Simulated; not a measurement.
# C7H8OSi: results and run times by method

C7H8OSi (SMILES C1=C[SiH]2OC=C3C1CC32) has 17 atoms, and is taken here as neutral and with spin multiplicity 1. A run at the r²SCAN-D4/def2-SVP level (170 basis functions) finished in 6.3 s, on 2 threads of an Intel Xeon Platinum 8259CL (Cascade Lake). Every run below took under ten seconds.

Neighbour distances include: Si–O 1.70 Å, Si–C 1.90 Å, C–O 1.39 Å, C–C 1.33 to 1.54 Å. Single points, run with an electronic-structure code. Hardware for each run: 2 threads of an Intel Xeon Platinum 8259CL (Cascade Lake).

| Method | Basis | Energy (hartree) | Wall time | Notes |
| --- | --- | --- | --- | --- |
| r²SCAN-D4 | def2-SVP (170 functions) | −635.61811 | 6.3 s | no search from other starts |
| HF | STO-3G (57 functions) | −625.84723 | 1.1 s |  |

No ratio is drawn from the two times, since the runs differ in settings.

The r²SCAN-D4/def2-SVP run was launched with `dft run input.yaml --threads 2 --pin off --max-ram 5220MiB --events-out events.jsonl --progress --plain --runs-dir runs`.

Times are wall-clock times, each measured once on a shared host, where other jobs can slow it. The times of the program are those of a development build of December 2026. Unless noted, its times include a search for a lower state from other starts. Results belong to these settings; their convergence is not shown here.
